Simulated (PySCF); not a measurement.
# Timings for C5H14GaN: PBE0 and B3LYP

C5H14GaN (SMILES C=CC[CH](C)[GaH2-][NH3+]) has 21 atoms, and is taken here as neutral and with spin multiplicity 1. An NMR calculation at the B3LYP/pcSseg-1 level (213 basis functions) took 74 s in PySCF, on 1 thread of an Arm Neoverse N1. Every run below took under five minutes.

Neighbour distances include: Ga–N 2.17 Å, Ga–C 2.01 Å, C–C 1.34 to 1.54 Å, Ga–H 1.59 Å. NMR calculations, computed with PySCF 2.14.0 (with in-house routines). Settings: pcSseg-1 (213 functions); density fitting. Each run used 1 thread of an Arm Neoverse N1.

| Method | Mean C shielding (ppm) | Mean H shielding (ppm) | HOMO–LUMO gap (eV) | Wall time | Notes |
| --- | --- | --- | --- | --- | --- |
| B3LYP | 106.4 | 28.68 | 6.01 | 74 s |  |
| PBE0 | 112.7 | 28.49 | 6.99 | 75 s | continuum solvent, chloroform |

No cost ratio is given, since the runs differ in settings.

Times are wall-clock times, each measured once on a host shared with other jobs, which makes it rough. Results belong to these settings; their convergence is not shown here.
